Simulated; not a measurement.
# Al48As47 at 2 levels of theory: results, times and hardware

The system is a supercell of composition Al48As47. A run at the HSE06 level (95 atoms, 1×1×1 shifted k mesh) finished in 1.9 min, on one NVIDIA H100 GPU and 11 threads of an AMD EPYC 7R13 (Zen 3). Every run below took under five minutes.

Cell: 95 atoms, edges of 12.012, 13.871 and 13.158 Å, angles of 90°, 23.08 Å³ per atom. Single points with forces, populations and analysis of states, run with an electronic-structure code. Settings: a 1×1×1 shifted k mesh; spin-polarised; symmetry off. Each one ran with one NVIDIA H100 GPU and 11 threads of an AMD EPYC 7R13 (Zen 3).

| Method | Basis | Gap (eV) | Largest force (eV/Å) | Net moment (μB) | Wall time |
| --- | --- | --- | --- | --- | --- |
| r²SCAN | PAW, 500 eV | 0.77 | 0.184 | 1.00 | 13 s |
| HSE06 | PAW, 420 eV | – | 0.161 | – | 1.9 min |

No cost ratio is given, since the runs differ in settings. At one k point in this cell, the results of HSE06 may be off.

The HSE06 run was launched with `dft run in.yaml --threads 11 --pin off --max-ram 102600MiB --runs-dir r --events-out ev --progress --plain --backend cuda --devices 0, --max-vram 75GiB`.

Each time is the wall time of a single run on a host shared with other jobs, which makes it rough. Other jobs may have used the GPU too. The times of the program are those of a development build of December 2026. With spin, its times can include a search for a lower state. Gaps lie between the cell's highest filled and lowest empty level on the k mesh. The results hold for the settings shown, and need not be converged.
